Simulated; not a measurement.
# What r²SCAN and CCSD(T) cost for AlBSnH3F2

AlBSnH3F2 has 8 atoms, and is taken here with a charge of +1 and with spin multiplicity 1. A run at the CCSD(T)/def2-SVP level (101 basis functions) took 9.6 s, on 2 threads of an Intel Xeon Platinum 8259CL (Cascade Lake). Every run below took under a minute.

Neighbour distances: Al–Sn 2.77 Å, B–Sn 2.26 Å, Al–F 1.64 Å, B–H 1.19 to 1.25 Å. Single points, run with an electronic-structure code. Settings: core potential. Each one ran with 2 threads of an Intel Xeon Platinum 8259CL (Cascade Lake).
- PBE0 (def2-TZVPD, 243 functions; also forces): 11 s; energy −682.68615 hartree, HOMO–LUMO gap 4.03 eV
- MP2 (def2-TZVPP, 227 functions; 12 frozen orbitals): 7.8 s; energy −681.53273 hartree, correlation energy −0.98251 hartree
- CCSD(T) (def2-SVP, 101 functions; 12 frozen orbitals): 9.6 s; energy −680.82520 hartree, correlation energy −0.66038 hartree

No ratio to PBE0/def2-TZVPD is drawn for MP2/def2-TZVPP or CCSD(T)/def2-SVP, since the runs differ in settings.

Another geometry was used too. Neighbour distances: Al–Sn 2.92 Å, B–Sn 2.38 Å, Al–F 1.65 to 1.68 Å, B–H 1.19 to 1.20 Å. Single point, run with an electronic-structure code. Settings: def2-SVP (101 functions); no search from other starts; core potential. r²SCAN-D4 took 2.0 s on 2 threads of an Intel Xeon Platinum 8259CL (Cascade Lake). Result: energy −682.57078 hartree, HOMO–LUMO gap 1.97 eV.

The CCSD(T)/def2-SVP run was launched with `dft run input.yaml --threads 2 --pin off --max-ram 4350MiB --events-out events.jsonl --progress --plain --runs-dir runs`.

Times are wall-clock times, each measured once on a host shared with other jobs, which makes it rough. The times of the program are those of a development build of December 2026. Unless noted, its times include a search for a lower state from other starts. The results hold for the settings shown, and need not be converged.
